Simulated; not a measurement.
What HF and r²SCAN cost for CH9BOSi3

CH9BOSi3 (SMILES B[SiH2][SiH2][SiH2]C=O) has 15 atoms, and is taken here as neutral and with spin multiplicity 1. A run at the r²SCAN-D4/def2-SVP level (141 basis functions) needed 7.5 s, on 2 threads of an Intel Xeon at 2.5 GHz (Skylake/Cascade Lake). Every run below took under ten seconds.

Neighbour distances include: Si–Si 2.32 to 2.35 Å, Si–C 1.91 Å, B–Si 1.94 Å, C–O 1.21 Å. Single points, run with an electronic-structure code. Each one ran with 2 threads of an Intel Xeon at 2.5 GHz (Skylake/Cascade Lake).

Method     Basis                     Energy (hartree)  HOMO–LUMO gap (eV)  Wall time  Notes
r²SCAN-D4  def2-SVP (141 functions)  −1011.45012       2.14                7.5 s      no search from other starts
HF         STO-3G (51 functions)     −997.64419        –                   1.8 s

No ratio is drawn from the two times, since the runs differ in settings.

The r²SCAN-D4/def2-SVP run was launched with:
    dft run input.yaml --threads 2 --pin off --max-ram 5220MiB --events-out events.jsonl --progress --plain --runs-dir runs

Times are wall-clock times, each measured once on a shared host, where other jobs can slow it. The times of the program are those of a development build of December 2026. Unless noted, its times include a search for a lower state from other starts. Results belong to these settings; their convergence is not shown here.
